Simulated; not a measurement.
# Y32SbN31 at 2 levels of theory: results, times and hardware

The system is a supercell of composition Y32SbN31 with a charge of −1 per cell. A run at the HSE06 level (64 atoms, 1×1×1 shifted k mesh) took 61 s, on one NVIDIA GB300 GPU and 8 threads of an Arm Neoverse V2. Every run below took under five minutes.

Cell: 64 atoms, edges of 9.713 Å, angles of 90°, 14.32 Å³ per atom. Single point with forces, populations and analysis of states, run with an electronic-structure code. Settings: plane waves to 420 eV with PAW; a 1×1×1 shifted k mesh; spin-polarised; symmetry off. HSE06 took 61 s on one NVIDIA GB300 GPU and 8 threads of an Arm Neoverse V2. Result: gap 0.30 eV, largest force 0.084 eV/Å, net moment 1.00 μB.

At one k point in this cell, the results of HSE06 may be off.

Starting cell: 64 atoms, edges of 9.713 Å, angles of 90°, 14.32 Å³ per atom. Its atoms' positions may differ from those above. Relaxation of the atoms, computed with an electronic-structure code. Further output: populations. Settings: plane waves to 420 eV with PAW; a 1×1×1 shifted k mesh; spin-polarised; symmetry off. PBEsol took 13 s on one NVIDIA GB300 GPU and 8 threads of an Arm Neoverse V2. Result: no gap, net moment 0.22 μB.

The HSE06 run was launched with `dft run in.yaml --threads 8 --pin off --max-ram 118750MiB --runs-dir r --events-out ev --progress --plain --backend cuda --devices 0,`.

Times are wall-clock times, each measured once on a host shared with other jobs, which makes it rough. Other jobs may have used the GPU too. The times of the program are those of a development build of December 2026. With spin, its times can include a search for a lower state. Gaps lie between the cell's highest filled and lowest empty level on the k mesh. The 1×1×1 mesh is coarse, and a denser one would cost more. Results belong to these settings; their convergence is not shown here.
